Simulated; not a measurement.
# Timings for Al2H6O6: PBE, PBE0 and more

Al2H6O6 has 14 atoms, and is taken here with a charge of −1 and with spin multiplicity 2. A run at the PBE0-D4/def2-TZVPD level (380 basis functions) took 49 s, on 4 threads of an Intel Xeon Platinum 8259CL (Cascade Lake).

Neighbour distances include: Al–Al 2.83 Å, Al–O 1.70 to 1.88 Å, O–O 1.45 Å, Al–H 1.58 Å. Single points, run with an electronic-structure code. Settings: def2-TZVPD (380 functions); unrestricted; no search from other starts. Each one ran with 4 threads of an Intel Xeon Platinum 8259CL (Cascade Lake).

| Method | Energy (hartree) | Wall time | Notes |
| --- | --- | --- | --- |
| BLYP-D4 | −940.27426 | 22 s | started from an earlier run |
| PBE-D4 | −939.56771 | 24 s | started from an earlier run |
| PBE0-D4 | −939.59392 | 49 s |  |

No ratio to PBE-D4 is drawn for PBE0-D4, since the runs differ in settings. The highest filled level lies above zero in at least one run, where the extra charge is then held only by the finite basis.

The starting geometry is the same as above. Geometry optimisation, run with an electronic-structure code. Settings: def2-SVPD (234 functions); unrestricted; no search from other starts. r²SCAN-D4 took 18 min on 4 threads of an Intel Xeon Platinum 8259CL (Cascade Lake). Result: energy −939.46082 hartree.

The PBE0-D4/def2-TZVPD run was launched with `dft run in.yaml --threads 4 --pin off --events-out ev --progress --plain --max-ram 8704MiB`.

Times are wall-clock times, each measured once on a shared host, where other jobs can slow it. The times of the program are those of a development build of December 2026. Results belong to these settings; their convergence is not shown here.
